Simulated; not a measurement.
# SiCl: results and run times by method

SiCl has 2 atoms, and is taken here with a charge of +1 and with spin multiplicity 5, which need not be its ground state. A run at the CCSD(T)/def2-QZVPP level (140 basis functions) took 7.5 s, on 4 threads of an Arm Neoverse V2. Every run below took under a minute.

Neighbour distances: Si–Cl 2.06 Å. Single points, computed with an electronic-structure code.

| Method | Basis | Energy (hartree) | Correlation energy (hartree) | Wall time | Hardware | Notes |
| --- | --- | --- | --- | --- | --- | --- |
| PBE | 6-31G (26 functions) | −748.67373 | – | 0.66 s | 1 thread, Arm Neoverse V2 | unrestricted |
| r²SCAN | 6-31G (26 functions) | −748.96293 | – | 1.8 s | 1 thread, Arm Neoverse V2 | unrestricted |
| HF | 6-31G (26 functions) | −747.85155 | – | 0.15 s | 1 thread, Arm Neoverse V2 | unrestricted |
| B3LYP | 6-31G (26 functions) | −749.03652 | – | 0.54 s | 1 thread, Arm Neoverse V2 | unrestricted |
| PBE0 | 6-31G (26 functions) | −748.74234 | – | 0.51 s | 1 thread, Arm Neoverse V2 | unrestricted |
| ωB97M-V | 6-31G (26 functions) | −748.96165 | – | 2.2 s | 1 thread, Arm Neoverse V2 | unrestricted |
| B2PLYP | 6-31G (26 functions) | −748.70998 | – | 0.66 s | 1 thread, Arm Neoverse V2 | 10 frozen orbitals; unrestricted |
| MP2 | def2-mTZVP (44 functions) | −748.07770 | −0.14056 | 0.57 s | 1 thread, Arm Neoverse V2 | 10 frozen orbitals; restricted open-shell; also forces |
| RPA@PBE | 6-31G (26 functions) | −747.92989 | −0.09050 | 1.0 s | 1 thread, Arm Neoverse V2 | 10 frozen orbitals; unrestricted |
| CCSD(T) | 6-31G (26 functions) | −747.89353 | −0.04198 | 0.54 s | 1 thread, Arm Neoverse V2 | 10 frozen orbitals; unrestricted |
| CCSD(T) | def2-QZVPP (140 functions) | −748.22162 | −0.24607 | 7.5 s | 4 threads, Arm Neoverse V2 | 10 frozen orbitals; unrestricted |
| CCSDT(Q) | 6-31G (26 functions) | −747.89369 | −0.04213 | 2.5 s | 1 thread, Arm Neoverse V2 | 10 frozen orbitals; unrestricted |
| CCSDTQ | 6-31G (26 functions) | −747.89368 | −0.04212 | 22 s | 1 thread, Arm Neoverse V2 | 10 frozen orbitals; unrestricted |
| CCSDTQ | cc-pVDZ (36 functions) | −748.09619 | −0.16252 | 51 s | 1 × NVIDIA H100 + 2 threads, AMD EPYC 7R13 (Zen 3) | 10 frozen orbitals; unrestricted |
| full CI | 6-31G (26 functions) | −747.89366 | – | 19 s | 1 thread, Arm Neoverse V2 | 10 frozen orbitals; restricted open-shell |

No ratio to PBE/6-31G is drawn for the higher levels, because of different hardware or settings or searches for a lower state. CCSDTQ/6-31G lies 0.15 millihartree below CCSD(T)/6-31G.

The CCSD(T)/def2-QZVPP run was launched with `dft run in.yaml --threads 4 --pin off --events-out ev --progress --plain --max-ram 9574MiB`.

Each time is the wall time of a single run on a shared host, where other jobs can slow it. Other jobs may have used the GPU too. The program was a development build of December 2026, and later builds may differ in speed. Unless noted, its times include a search for a lower state from other starts. Results belong to these settings; their convergence is not shown here.
